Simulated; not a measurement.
# How long does PBE0 take for Si8NH17?

Si8NH17 has 26 atoms, and is taken here with a charge of −1 and with spin multiplicity 2. A run at the PBE0-D4/def2-TZVP level (429 basis functions) needed 49 s, on 4 threads of an Intel Xeon Platinum 8375C (Ice Lake).

Neighbour distances: Si–Si 2.35 to 2.37 Å, Si–N 1.76 Å, Si–H 1.51 Å, N–H 1.03 Å. Single points, run with an electronic-structure code. Settings: def2-TZVP (429 functions); unrestricted; no search from other starts. Each one ran with 4 threads of an Intel Xeon Platinum 8375C (Ice Lake).

| Method | Energy (hartree) | Wall time | Notes |
| --- | --- | --- | --- |
| PBE-D4 | −2379.81358 | 18 s | started from an earlier run |
| PBE0-D4 | −2380.04732 | 49 s |  |

No cost ratio is given, since the runs differ in settings. The highest filled level lies above zero in at least one run, where the extra charge is then held only by the finite basis.

The PBE0-D4 run was launched with `dft run in.yaml --threads 4 --pin off --events-out ev --progress --plain --max-ram 6963MiB`.

Each time is the wall time of a single run on a shared host, where other jobs can slow it. The program was a development build of December 2026, and later builds may differ in speed. The results hold for the settings shown, and need not be converged.
